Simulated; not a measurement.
The cost of calculations on BSiH4

BSiH4 has 6 atoms, and is taken here with a charge of −1 and with spin multiplicity 1. A run at the CCSD(T)/def2-TZVPPD level (153 basis functions) needed 17 s, on 1 thread of an Arm Neoverse V2.

Neighbour distances: B–Si 1.97 Å, Si–H 1.55 to 1.75 Å, B–H 1.22 to 1.36 Å. Single points, run with an electronic-structure code. Hardware for each run: 1 thread of an Arm Neoverse V2.

Method   Basis                        Energy (hartree)  Correlation energy (hartree)  HOMO–LUMO gap (eV)  Wall time  Notes
PBE0     def2-TZVPD (116 functions)   −316.56789        –                             4.08                2.5 s      also forces
CCSD(T)  def2-TZVPPD (153 functions)  −316.20947        −0.31405                      –                   17 s       6 frozen orbitals

No ratio is drawn from the two times, since the runs differ in settings.

The CCSD(T)/def2-TZVPPD run was launched with:
    dft run input.yaml --threads 1 --pin off --max-ram 2610MiB --events-out events.jsonl --progress --plain --runs-dir runs

Each time is the wall time of a single run on a host shared with other jobs, which makes it rough. The times of the program are those of a development build of December 2026. Unless noted, its times include a search for a lower state from other starts. Results belong to these settings; their convergence is not shown here.
